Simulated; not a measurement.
# CsGaSe3 at 2 levels of theory: results, times and hardware

The system is a crystal of composition CsGaSe3. A relaxation of cell and atoms at the r²SCAN level (20 atoms, 4×2×4 k mesh) needed 11 min, on 6 threads of an Intel Xeon Platinum 8259CL (Cascade Lake).

Starting cell: 20 atoms, space group P2_1/c, edges of 7.727, 13.014 and 6.705 Å, angles of 90°, 106.4° and 90°, 32.34 Å³ per atom. Relaxations of cell and atoms, run with an electronic-structure code. Settings: a 4×2×4 k mesh; no spin polarisation.
- PBEsol (plane waves to 420 eV with PAW): 5.0 min on 8 threads of an Arm Neoverse V2; relaxed volume 31.56 Å³/atom, gap 1.67 eV
- r²SCAN (plane waves to 500 eV with PAW (an earlier set)): 11 min on 6 threads of an Intel Xeon Platinum 8259CL (Cascade Lake); relaxed volume 33.59 Å³/atom, gap 2.15 eV

No ratio is drawn from the two times, since the runs differ in hardware and settings.

The r²SCAN run was launched with `dft run input.yaml --threads 6 --pin off --max-ram 14336MiB --backend cpu --events-out ev --progress --plain --runs-dir out`.

Times are wall-clock times, each measured once on a host shared with other jobs, which makes it rough. The times of the program are those of a development build of December 2026. Gaps are read on the k mesh, which can miss the band edges. Results belong to these settings; their convergence is not shown here.
